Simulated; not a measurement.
# What HF and r²SCAN cost for GaSiH4Cl

GaSiH4Cl has 7 atoms, and is taken here as neutral and with spin multiplicity 1. A run at the r²SCAN-D4/def2-SVP level (88 basis functions) finished in 1.5 s, on 2 threads of an Arm Neoverse V2. Every run below took under ten seconds.

Neighbour distances: Ga–Cl 2.40 Å, Ga–Si 2.60 Å, Si–Cl 2.41 Å, Si–H 1.49 Å. No bond of normal length joins GaSiH2Cl, H and H, which come within 0.83 Å. Single points, computed with an electronic-structure code. Hardware for each run: 2 threads of an Arm Neoverse V2.
- r²SCAN-D4 (def2-SVP, 88 functions; no search from other starts): 1.5 s; energy −2676.38168 hartree
- HF (STO-3G, 40 functions): 0.56 s; energy −2643.29931 hartree

No cost ratio is given, since the runs differ in settings.

The r²SCAN-D4/def2-SVP run was launched with `dft run input.yaml --threads 2 --pin off --max-ram 4350MiB --events-out events.jsonl --progress --plain --runs-dir runs`.

Each time is the wall time of a single run on a shared host, where other jobs can slow it. The program was a development build of December 2026, and later builds may differ in speed. Unless noted, its times include a search for a lower state from other starts. Results belong to these settings; their convergence is not shown here.
